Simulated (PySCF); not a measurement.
# C2H8NPSi at 2 levels of theory: results, times and hardware

C2H8NPSi (SMILES CN=C[SiH2]P) has 13 atoms, and is taken here as neutral and with spin multiplicity 1. An NMR calculation at the PBE0/IGLO-II level (184 basis functions) took 9.7 s in PySCF, on 1 thread of an Arm Neoverse V2. Every run below took under a minute.

Neighbour distances include: Si–P 2.24 Å, Si–C 1.92 Å, C–N 1.26 to 1.42 Å, P–H 1.38 Å. NMR calculations, run with PySCF 2.14.0 (with in-house routines). Settings: density fitting.

| Method | Basis | Mean C shielding (ppm) | Mean H shielding (ppm) | HOMO–LUMO gap (eV) | Wall time | Hardware | Notes |
| --- | --- | --- | --- | --- | --- | --- | --- |
| LDA | 6-31++G** (146 functions) | 85.5 | 27.00 | 3.42 | 11 s | 1 thread, Intel Xeon Platinum 8259CL (Cascade Lake) | continuum solvent, chloroform |
| PBE0 | IGLO-II (184 functions) | 77.3 | 27.99 | 5.81 | 9.7 s | 1 thread, Arm Neoverse V2 |  |

No ratio is drawn from the two times, since the runs differ in hardware and settings.

Times are wall-clock times, each measured once on a shared host, where other jobs can slow it. Results belong to these settings; their convergence is not shown here.
